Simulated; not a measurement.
# C4H4F2 at 2 levels of theory: results, times and hardware

C4H4F2 (SMILES C=C(F)C(=C)F) has 10 atoms, and is taken here as neutral and with spin multiplicity 3, which need not be its ground state. A run at the ωB97X/aug-pcseg-2 level (368 basis functions) needed 73 s, on 4 threads of an Intel Xeon Platinum 8488C (Sapphire Rapids).

Neighbour distances: C–F 1.34 Å, C–C 1.32 to 1.46 Å, C–H 1.08 Å. Single point with forces, run with an electronic-structure code. Settings: aug-pcseg-2 (368 functions); unrestricted. ωB97X took 73 s on 4 threads of an Intel Xeon Platinum 8488C (Sapphire Rapids). Result: energy −354.39201 hartree.

Another geometry was used too. Neighbour distances: C–F 1.35 Å, C–C 1.33 to 1.46 Å, C–H 1.07 Å. Single point, run with an electronic-structure code. Settings: def2-SVP (104 functions); unrestricted; no search from other starts. r²SCAN-D4 took 7.5 s on 2 threads of an AMD EPYC (Zen 3). Result: energy −353.90328 hartree.

The ωB97X/aug-pcseg-2 run was launched with `dft run in.yaml --threads 4 --pin off --events-out ev --progress --plain --max-ram 10444MiB`.

Times are wall-clock times, each measured once on a shared host, where other jobs can slow it. The program was a development build of December 2026, and later builds may differ in speed. Unless noted, its times include a search for a lower state from other starts. The results hold for the settings shown, and need not be converged.
